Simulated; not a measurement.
# CH9BSi2 at 8 levels of theory: results, times and hardware

CH9BSi2 (SMILES C[SiH2]B[SiH3]) has 13 atoms, and is taken here as neutral and with spin multiplicity 1. A run at the CCSD(T)/def2-TZVPP level (272 basis functions) took 3.1 min, on 4 threads of an Arm Neoverse N1. Every run below took under five minutes.

Neighbour distances include: Si–C 1.88 Å, B–Si 2.00 to 2.01 Å, Si–H 1.49 to 1.50 Å, C–H 1.09 Å. Single points, run with an electronic-structure code. Each run used 4 threads of an Arm Neoverse N1.

| Method | Basis | Energy (hartree) | Correlation energy (hartree) | HOMO–LUMO gap (eV) | Dipole (D) | Wall time | Notes |
| --- | --- | --- | --- | --- | --- | --- | --- |
| PBE-D4 | def2-TZVPP (272 functions) | −646.94152 | – | 2.95 | 0.54 | 4.4 s | also forces |
| r²SCAN-D4 | def2-TZVPP (272 functions) | −647.25204 | – | 3.45 | 0.51 | 8.5 s | also forces |
| B3LYP-D4 | def2-TZVPP (272 functions) | −647.42666 | – | 4.70 | 0.43 | 8.5 s | also forces |
| PBE0-D4 | def2-TZVPP (272 functions) | −647.02152 | – | 5.05 | – | 4.9 s |  |
| ωB97X-V | def2-TZVPP (272 functions) | −647.24626 | – | 9.56 | – | 14 s |  |
| B2PLYP | def2-TZVPP (272 functions) | −647.03327 | – | – | – | 9.5 s | 12 frozen orbitals |
| MP2 | def2-QZVPP (524 functions) | −646.25424 | −0.56824 | – | – | 40 s | 12 frozen orbitals |
| CCSD(T) | def2-TZVPP (272 functions) | −646.29170 | −0.62672 | – | – | 3.1 min | 12 frozen orbitals |

At the same numerical settings on the same kind of machine, r²SCAN-D4/def2-TZVPP took about 1.9 times as long as PBE-D4/def2-TZVPP, and B3LYP-D4/def2-TZVPP about 1.9 times. No ratio to PBE-D4/def2-TZVPP is drawn for the other higher levels, since the runs differ in settings.

Neighbour distances at the start include: Si–C 1.80 Å, B–Si 1.91 to 1.93 Å, Si–H 1.42 to 1.58 Å, C–H 1.09 to 1.16 Å. Geometry optimisations, computed with an electronic-structure code.

| Method | Basis | Energy (hartree) | Dipole (D) | Wall time | Hardware | Notes |
| --- | --- | --- | --- | --- | --- | --- |
| PBE-D4 | def2-SVP (109 functions) | −646.66270 | 0.55 | 34 s | 4 threads, Arm Neoverse N1 |  |
| r²SCAN-D4 | 6-31G* (86 functions) | −647.16781 | 0.49 | 3.5 min | 2 threads, Arm Neoverse N1 |  |
| B3LYP-D4 | 6-31G* (86 functions) | −647.33983 | 0.39 | 1.7 min | 2 threads, AMD EPYC 7R13 (Zen 3) | unrestricted |

No ratio to PBE-D4/def2-SVP is drawn for r²SCAN-D4/6-31G* or B3LYP-D4/6-31G*, since the runs differ in hardware and settings.

The CCSD(T)/def2-TZVPP run was launched with `dft run in.yaml --threads 4 --pin off --events-out ev --progress --plain --max-ram 10444MiB`.

Each time is the wall time of a single run on a shared host, where other jobs can slow it. The program was a development build of December 2026, and later builds may differ in speed. Unless noted, its times include a search for a lower state from other starts. The results hold for the settings shown, and need not be converged.
